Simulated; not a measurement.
# The cost of calculations on InGaH3O2

InGaH3O2 has 7 atoms, and is taken here as neutral and with spin multiplicity 2. A run at the r²SCAN-D4/def2-SVP level (101 basis functions) needed 3.9 s, on 2 threads of an Arm Neoverse V2.

Neighbour distances: In–O 2.03 Å, Ga–O 1.79 to 1.80 Å, O–H 0.96 Å. No bond of normal length joins InGaHO2, H and H, which come within 0.80 Å. Single points, run with an electronic-structure code. Settings: unrestricted. Each one ran with 2 threads of an Arm Neoverse V2.
- r²SCAN-D4 (def2-SVP, 101 functions; no search from other starts; core potential): 3.9 s; energy −2266.88886 hartree
- HF (STO-3G, 58 functions): 17 s; energy −7733.22638 hartree

No cost ratio is given, since the runs differ in settings.

The r²SCAN-D4/def2-SVP run was launched with `dft run input.yaml --threads 2 --pin off --max-ram 4350MiB --events-out events.jsonl --progress --plain --runs-dir runs`.

Each time is the wall time of a single run on a host shared with other jobs, which makes it rough. The times of the program are those of a development build of December 2026. Unless noted, its times include a search for a lower state from other starts. The results hold for the settings shown, and need not be converged.
